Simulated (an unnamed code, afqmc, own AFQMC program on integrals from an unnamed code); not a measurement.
# SbH2 at 17 levels of theory: results, times and hardware

SbH2 has 3 atoms, and is taken here with a charge of −1 and with spin multiplicity 1. A run at the CCSDTQ/def2-SVPD level (48 basis functions) needed 4.7 s in the unnamed code, on one NVIDIA H100 GPU and 2 threads of an AMD EPYC 7R13 (Zen 3).

Neighbour distances: Sb–H 1.71 Å. Single points, run with the unnamed code. Settings: STO-3G (29 functions). Hardware for each run: 1 thread of an Arm Neoverse V2.

| Method | Energy (hartree) | Correlation energy (hartree) | Wall time | Notes |
| --- | --- | --- | --- | --- |
| PBE | −6253.84977 | – | 0.86 s |  |
| revPBE | −6254.12491 | – | 0.89 s |  |
| r²SCAN | −6254.66022 | – | 2.3 s |  |
| HF | −6252.34055 | – | 0.16 s |  |
| B3LYP | −6254.47869 | – | 0.97 s |  |
| HSE06 | −6254.21646 | – | 1.1 s |  |
| ωB97M-V | −6254.57703 | – | 9.9 s |  |
| B2PLYP | −6253.97093 | – | 1.4 s | 18 frozen orbitals |
| MP2 | −6252.36632 | −0.02577 | 0.18 s | 18 frozen orbitals |
| RPA@PBE | −6252.40341 | −0.06758 | 1.4 s | 18 frozen orbitals |
| CCSD(T) | −6252.37923 | −0.03868 | 0.20 s | 18 frozen orbitals |
| CCSDT | −6252.37926 | −0.03870 | 0.26 s | 18 frozen orbitals |
| CCSDT(Q) | −6252.37926 | −0.03871 | 0.28 s | 18 frozen orbitals |
| CCSDTQ | −6252.37926 | −0.03871 | 3.6 s | 18 frozen orbitals |
| full CI | −6252.37926 | – | 0.38 s | 18 frozen orbitals |

With matching settings and hardware, ωB97M-V took about 4.3 times as long as r²SCAN, B2PLYP about 0.61 times and RPA@PBE about 0.59 times. A ratio under one can come from fewer iterations or a quieter host. No ratio to r²SCAN is drawn for some of the others, because of different settings or a very short run.

Another geometry was used too. Neighbour distances: Sb–H 1.73 Å. Single point, run with afqmc (an in-house AFQMC program). Settings: def2-SVPD (48 functions); 8 correlated electrons; integrals made beforehand. AFQMC/HF (phaseless, with the HF trial state; statistical error 1.61 millihartree) result: energy −240.54663 hartree.

The geometry is the same as just above. Single points, run with the unnamed code. Settings: core potential.

| Method | Basis | Energy (hartree) | Correlation energy (hartree) | HOMO–LUMO gap (eV) | Wall time | Hardware | Notes |
| --- | --- | --- | --- | --- | --- | --- | --- |
| PBE | def2-TZVPD (74 functions) | −241.45117 | – | 2.34 | 1.4 s | 1 thread, Intel Xeon at 2.5 GHz |  |
| CCSDTQ | def2-SVPD (48 functions) | −240.54268 | −0.14492 | – | 4.7 s | 1 × NVIDIA H100 + 2 threads, AMD EPYC 7R13 (Zen 3) | 9 frozen orbitals |

No ratio is drawn from the two times, since the runs differ in hardware and settings. The highest filled level lies above zero in at least one run, where the extra charge is then held only by the finite basis.

Another geometry was used too. Neighbour distances: Sb–H 1.71 to 1.75 Å. The geometry need not be a minimum. Single points, run with the unnamed code. Settings: core potential. Each run used 1 thread of an Intel Xeon at 2.5 GHz.

| Method | Basis | Energy (hartree) | HOMO–LUMO gap (eV) | Wall time | Notes |
| --- | --- | --- | --- | --- | --- |
| PBE | def2-TZVPD (74 functions) | −241.45103 | 2.33 | 1.8 s |  |
| SC-NEVPT2(8,4) | def2-SVPD (48 functions) | −240.49134 | – | 2.9 s | frozen core |

No cost ratio is given, since the runs differ in settings. The highest filled level lies above zero in at least one run, where the extra charge is then held only by the finite basis.

The CCSDTQ/def2-SVPD run was launched with `dft run in.yaml --threads 2 --pin off --events-out ev --progress --plain --max-ram 24576MiB --backend cuda --devices 0, --max-vram 18GiB`.

Each time is the wall time of a single run on a shared host, where other jobs can slow it. Other jobs may have used the GPU too. The times of the unnamed code are those of a development build of December 2026. Unless noted, its times include a search for a lower state from other starts. The results hold for the settings shown, and need not be converged.
